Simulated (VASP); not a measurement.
# The cost of calculations on KSnS2

The system is a crystal of composition KSnS2. A run at the r²SCAN level (4 atoms, 3×3×3 k mesh) took 3.2 min in VASP, with 1 MPI rank on an AMD EPYC 7R13 (Zen 3). Every run below took under five minutes.

Cell: 4 atoms, space group R3m, edges of 7.900 Å, angles of 29.4°, 26.22 Å³ per atom. Single points with forces and stress, run with VASP 6.6.1. Settings: no spin polarisation. Each one ran with 1 MPI rank on an AMD EPYC 7R13 (Zen 3).
- PBE (plane waves to 500 eV with PAW (K_sv, S, Sn_d); 6×6×6 mesh; also fields on a grid): 3.4 min; no gap, pressure −0.1 GPa, largest force 0.045 eV/Å
- r²SCAN (plane waves to 440 eV with PAW (K_sv, S, Sn_d); 3×3×3 mesh; also field gradients): 3.2 min; no gap, pressure −1.0 GPa, largest force 0.393 eV/Å

No ratio is drawn from the two times, since the runs differ in settings. The time of r²SCAN includes a first step with PBE, which took 35 s.

Each step of the r²SCAN run was launched with `mpirun -np 1 vasp_std > vasp.out`.

Times are wall-clock times, each measured once on a shared host, where other jobs can slow it. The 3×3×3 mesh is coarse, and a denser one would cost more. The results hold for the settings shown, and need not be converged.
